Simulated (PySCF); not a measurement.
# C16H8N4 at 3 levels of theory: results, times and hardware

C16H8N4 (SMILES C1=Cc2nc3nncc4c5ccccc5cc(c2=N1)c34) has 28 atoms, and is taken here as neutral and with spin multiplicity 1. An NMR calculation at the PBE0/pcSseg-1 level (380 basis functions) took 75 s in PySCF, on 1 thread of an Arm Neoverse V1. Every run below took under five minutes.

Neighbour distances: N–N 1.28 Å, C–N 1.29 to 1.39 Å, C–C 1.36 to 1.49 Å, C–H 1.07 to 1.08 Å. NMR calculations, computed with PySCF 2.14.0 (with in-house routines). Settings: density fitting. Each one ran with 1 thread of an Arm Neoverse V1.
- B97-2 (cc-pVDZ, 320 functions): 76 s; mean C shielding 64.8 ppm, mean H shielding 23.37 ppm, HOMO–LUMO gap 2.45 eV
- PBE0 (pcSseg-1, 380 functions): 75 s; mean C shielding 46.6 ppm, mean H shielding 22.92 ppm, HOMO–LUMO gap 2.73 eV
- ωB97X-D (6-31G*, 296 functions): 76 s; mean C shielding 65.1 ppm, mean H shielding 23.93 ppm, HOMO–LUMO gap 6.02 eV

No ratio to B97-2/cc-pVDZ is drawn for PBE0/pcSseg-1 or ωB97X-D/6-31G*, since the runs differ in settings.

Times are wall-clock times, each measured once on a shared host, where other jobs can slow it. Results belong to these settings; their convergence is not shown here.
